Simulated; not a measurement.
# What PBE and MP2 cost for PH2O

PH2O has 4 atoms, and is taken here as neutral and with spin multiplicity 2. A run at the MP2/def2-TZVP level (80 basis functions) needed 0.64 s, on 1 thread of an Arm Neoverse V1. Every run below took under ten seconds.

Neighbour distances: P–O 1.67 Å, P–H 1.43 Å, O–H 0.97 Å. Single points, computed with an electronic-structure code. Settings: def2-TZVP (80 functions); unrestricted. Each one ran with 1 thread of an Arm Neoverse V1.
- PBE: 1.4 s; energy −417.55732 hartree
- HF: 0.48 s; energy −416.79699 hartree
- B3LYP: 1.6 s; energy −417.81760 hartree
- MP2 (6 frozen orbitals): 0.64 s; energy −417.16073 hartree, correlation energy −0.36374 hartree

No ratio to PBE is drawn for B3LYP or MP2, because of searches for a lower state.

The MP2 run was launched with `dft run input.yaml --threads 1 --pin off --max-ram 3480MiB --events-out events.jsonl --progress --plain --runs-dir runs`.

Each time is the wall time of a single run on a shared host, where other jobs can slow it. The times of the program are those of a development build of December 2026. Unless noted, its times include a search for a lower state from other starts. Results belong to these settings; their convergence is not shown here.
